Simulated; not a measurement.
# What PBE and B2PLYP cost for C22H23F9O4S2

C22H23F9O4S2 has 60 atoms, and is taken here with a charge of −1 and with spin multiplicity 2. A run at the B2PLYP/def2-SVP level (641 basis functions) needed 15 s, on one NVIDIA H100 GPU and 2 threads of an AMD EPYC 7R13 (Zen 3), building on an earlier run. Every run below took under five minutes.

Neighbour distances include: S–O 1.46 to 1.50 Å, C–S 1.78 to 1.88 Å, C–F 1.33 to 1.36 Å, C–O 1.34 to 1.43 Å. No bond of normal length joins C18H23OS and C4F9O3S, which come within 2.14 Å. Single points, computed with an electronic-structure code. Settings: def2-SVP (641 functions); unrestricted; no search from other starts; density fitting. Each one ran with one NVIDIA H100 GPU and 2 threads of an AMD EPYC 7R13 (Zen 3).

| Method | Energy (hartree) | Wall time | Notes |
| --- | --- | --- | --- |
| PBE-D4 | −2843.73907 | 7.5 s | started from an earlier run |
| PBE0-D4 | −2843.86291 | 14 s |  |
| B2PLYP | −2844.03555 | 15 s | 45 frozen orbitals; started from an earlier run |

No ratio to PBE-D4 is drawn for PBE0-D4 or B2PLYP, because of different settings or a start from an earlier run. The highest filled level lies above zero in at least one run, where the extra charge is then held only by the finite basis.

The starting geometry is the same as above. Geometry optimisation, computed with an electronic-structure code. Settings: def2-SVP (641 functions); unrestricted; no search from other starts; density fitting. r²SCAN-D4 took 2.2 min on one NVIDIA H100 GPU and 2 threads of an AMD EPYC 7R13 (Zen 3). Result: energy −2845.20583 hartree.

The highest filled level lies above zero in at least one run, where the extra charge is then held only by the finite basis.

The B2PLYP run was launched with `dft run in.yaml --threads 2 --pin off --events-out ev --progress --plain --max-ram 20480MiB --backend cuda --devices 0, --max-vram 18GiB`.

Times are wall-clock times, each measured once on a host shared with other jobs, which makes it rough. Other jobs may have used the GPU too. The program was a development build of December 2026, and later builds may differ in speed. Results belong to these settings; their convergence is not shown here.
